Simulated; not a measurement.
# How long does CCSD(T) take for C2H9BSi?

C2H9BSi (SMILES B[SiH](C)C) has 13 atoms, and is taken here as neutral and with spin multiplicity 1. A run at the CCSD(T)/def2-TZVPP level (261 basis functions) finished in 44 s, on 4 threads of an Intel Xeon Platinum 8375C (Ice Lake). Every run below took under a minute.

Neighbour distances include: Si–C 1.88 Å, B–Si 2.01 Å, Si–H 1.50 Å, C–H 1.09 Å. Single points, computed with an electronic-structure code. Each one ran with 4 threads of an Intel Xeon Platinum 8375C (Ice Lake).

| Method | Basis | Energy (hartree) | Correlation energy (hartree) | HOMO–LUMO gap (eV) | Dipole (D) | Wall time | Notes |
| --- | --- | --- | --- | --- | --- | --- | --- |
| PBE-D4 | def2-TZVPP (261 functions) | −395.67840 | – | 3.39 | 0.83 | 1.7 s | also forces |
| r²SCAN-D4 | def2-TZVPP (261 functions) | −395.89602 | – | 4.00 | 0.82 | 2.6 s | also forces |
| PBE0-D4 | def2-TZVPP (261 functions) | −395.73653 | – | 5.62 | – | 1.8 s |  |
| ωB97M-V | def2-TZVPP (261 functions) | −395.89388 | – | 9.72 | 0.77 | 6.5 s | also forces |
| ωB97X-V | def2-TZVPP (261 functions) | −395.92230 | – | 10.19 | – | 4.4 s |  |
| B2PLYP | def2-TZVPP (261 functions) | −395.76118 | – | – | – | 3.4 s | 8 frozen orbitals |
| MP2 | def2-QZVPP (511 functions) | −395.26181 | −0.62311 | – | – | 15 s | 8 frozen orbitals |
| CCSD(T) | def2-TZVPP (261 functions) | −395.29473 | −0.67017 | – | – | 44 s | 8 frozen orbitals |

On like hardware and at like settings, r²SCAN-D4/def2-TZVPP took about 1.5 times as long as PBE-D4/def2-TZVPP, and ωB97M-V/def2-TZVPP about 3.8 times. No ratio to PBE-D4/def2-TZVPP is drawn for the other higher levels, since the runs differ in settings.

The CCSD(T)/def2-TZVPP run was launched with `dft run in.yaml --threads 4 --pin off --events-out ev --progress --plain --max-ram 10444MiB`.

Each time is the wall time of a single run on a host shared with other jobs, which makes it rough. The program was a development build of December 2026, and later builds may differ in speed. Unless noted, its times include a search for a lower state from other starts. Results belong to these settings; their convergence is not shown here.
